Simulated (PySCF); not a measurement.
# Timings for C4H12BNOS: mPW1PW91 and PBE0

C4H12BNOS (SMILES CC(=O)N[BH2-][S+](C)C) has 20 atoms, and is taken here as neutral and with spin multiplicity 1. An NMR calculation at the PBE0/pcSseg-1 level (203 basis functions) finished in 1.7 min in PySCF, on 1 thread of an Intel Xeon at 2.5 GHz. Every run below took under five minutes.

Neighbour distances include: C–S 1.80 Å, B–S 2.02 Å, C–O 1.23 Å, C–N 1.35 Å. NMR calculations, computed with PySCF 2.14.0 (with in-house routines). Settings: pcSseg-1 (203 functions); density fitting. Each run used 1 thread of an Intel Xeon at 2.5 GHz.

| Method | Mean C shielding (ppm) | Mean H shielding (ppm) | HOMO–LUMO gap (eV) | Wall time | Notes |
| --- | --- | --- | --- | --- | --- |
| PBE0 | 119.2 | 28.69 | 7.61 | 1.7 min | continuum solvent, water |
| mPW1PW91 | 118.9 | 28.89 | 7.47 | 1.8 min |  |

No cost ratio is given, since the runs differ in settings.

Each time is the wall time of a single run on a shared host, where other jobs can slow it. Results belong to these settings; their convergence is not shown here.
